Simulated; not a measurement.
C4H5F3Se at 3 levels of theory: results, times and hardware

C4H5F3Se (SMILES FC(F)(F)C=CC[SeH]) has 13 atoms, and is taken here as neutral and with spin multiplicity 1. A run at the CCSD(T)/def2-SVP level (155 basis functions) took 78 s, on 4 threads of an Arm Neoverse V1. Every run below took under five minutes.

Neighbour distances include: C–Se 1.99 Å, C–F 1.34 to 1.35 Å, C–C 1.34 to 1.50 Å, Se–H 1.47 Å. Single points, run with an electronic-structure code. Each run used 4 threads of an Arm Neoverse V1.

Method   Basis                       Energy (hartree)  Correlation energy (hartree)  Wall time  Notes
MP2      def2-TZVPP (335 functions)  −2854.38453       −1.66511                      14 s       16 frozen orbitals
CCSD(T)  def2-SVP (155 functions)    −2853.27702       −1.40084                      78 s       16 frozen orbitals

No cost ratio is given, since the runs differ in settings.

Another geometry was used too. Neighbour distances include: C–Se 1.99 Å, C–F 1.34 to 1.35 Å, C–C 1.33 to 1.49 Å, Se–H 1.44 Å. Single point, run with an electronic-structure code. Settings: def2-SVP (155 functions); no search from other starts. r²SCAN-D4 took 2.5 s on 4 threads of an Arm Neoverse V1. Result: energy −2855.64519 hartree.

The CCSD(T)/def2-SVP run was launched with:
    dft run input.yaml --threads 4 --pin off --max-ram 7830MiB --events-out events.jsonl --progress --plain --runs-dir runs

Each time is the wall time of a single run on a host shared with other jobs, which makes it rough. The program was a development build of December 2026, and later builds may differ in speed. Unless noted, its times include a search for a lower state from other starts. Results belong to these settings; their convergence is not shown here.
